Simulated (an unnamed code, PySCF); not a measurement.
# C2H9SbSi at 7 levels of theory: results, times and hardware

C2H9SbSi (SMILES [CH3][Sb]([CH3])[SiH3]) has 13 atoms, and is taken here as neutral and with spin multiplicity 1. A run at the MP2/def2-SVP level (117 basis functions) took 36 s in PySCF, on 1 thread of an Intel Xeon Platinum 8375C (Ice Lake).

Neighbour distances: Si–Sb 2.57 Å, C–Sb 2.17 Å, Si–H 1.49 Å, C–H 1.09 Å. Single points, run with PySCF 2.14.0. Hardware for each run: 1 thread of an Intel Xeon Platinum 8375C (Ice Lake).

| Method | Basis | Energy (hartree) | Correlation energy (hartree) | HOMO–LUMO gap (eV) | Dipole (D) | Wall time | Notes |
| --- | --- | --- | --- | --- | --- | --- | --- |
| BLYP | 3-21G (80 functions) | −6657.33462 | – | 4.68 | 1.23 | 29 s | also forces |
| HF | def2-SVP (117 functions) | −609.00123 | – | 11.66 | 0.90 | 18 s | core potential; also forces |
| B3LYP | def2-TZVP (203 functions) | −611.52329 | – | 5.93 | 0.90 | 4.4 min | core potential; also forces |
| PBE0 | def2-SVP (117 functions) | −610.98955 | – | 6.56 | 1.00 | 50 s | core potential; also forces |
| MP2 | def2-SVP (117 functions) | −609.52172 | −0.52049 | – | – | 36 s | 11 frozen orbitals; core potential; also forces |
| CCSD(T) | 3-21G (80 functions) | −6653.95088 | −0.35899 | – | – | 7.8 s | 25 frozen orbitals |

With matching settings and hardware, MP2/def2-SVP took about 0.72 times as long as PBE0/def2-SVP. A ratio under one can come from fewer iterations or a quieter host. No ratio to PBE0/def2-SVP is drawn for CCSD(T)/3-21G, since the runs differ in settings.

Another geometry was used too. Neighbour distances: Si–Sb 2.56 Å, C–Sb 2.17 Å, Si–H 1.46 to 1.47 Å, C–H 1.08 Å. Single point, run with the unnamed code. Settings: def2-SVP (117 functions); no search from other starts; core potential. r²SCAN-D4 result: energy −611.22057 hartree, HOMO–LUMO gap 5.28 eV.

The MP2/def2-SVP run was launched with `OMP_NUM_THREADS=1 python calc.py`.

Times are wall-clock times, each measured once on a shared host, where other jobs can slow it. The unnamed code was a development build of December 2026. The results hold for the settings shown, and need not be converged.
